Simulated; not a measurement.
In2AlSb3 at 4 levels of theory: results, times and hardware

The system is a crystal of composition In2AlSb3. A run at the HSE06 level (6 atoms, 4×4×4 k mesh) finished in 4.9 min, on 4 threads of an Arm Neoverse V1.

Cell: 6 atoms, space group Imm2, edges of 7.864 Å, angles of 146.4°, 60° and 131.8°, 33.12 Å³ per atom. Single points with forces, stress and bands on a path, run with an electronic-structure code. Settings: no spin polarisation. Hardware for each run: 4 threads of an Arm Neoverse V1.

Method  Basis        k mesh  Gap (eV)  Pressure (GPa)  Largest force (eV/Å)  Wall time
PBE     PAW, 420 eV  8×8×8   0.17      1.4             0.055                 31 s
r²SCAN  PAW, 500 eV  8×8×8   0.63      0.0             0.002                 49 s
HSE06   PAW, 420 eV  4×4×4   0.87      −0.2            0.010                 4.9 min
PBE0    PAW, 420 eV  4×4×4   1.45      −0.3            0.022                 5.0 min

No ratio to PBE is drawn for r²SCAN, HSE06 or PBE0, since the runs differ in settings.

Starting cell: 6 atoms, space group Imm2, edges of 7.950 Å, angles of 146.4°, 60° and 131.8°, 34.21 Å³ per atom. Relaxation of cell and atoms, run with an electronic-structure code. Settings: plane waves to 500 eV with PAW; a 6×6×6 k mesh; no spin polarisation. r²SCAN took 1.8 min on 4 threads of an Arm Neoverse V1. Result: relaxed volume 33.12 Å³/atom, gap 0.63 eV.

The HSE06 run was launched with:
    dft run input.yaml --threads 4 --pin off --max-ram 6451MiB --backend cpu --events-out ev --progress --plain --runs-dir out

Times are wall-clock times, each measured once on a shared host, where other jobs can slow it. The times of the program are those of a development build of December 2026. Gaps are read on the k mesh, which can miss the band edges. Results belong to these settings; their convergence is not shown here.
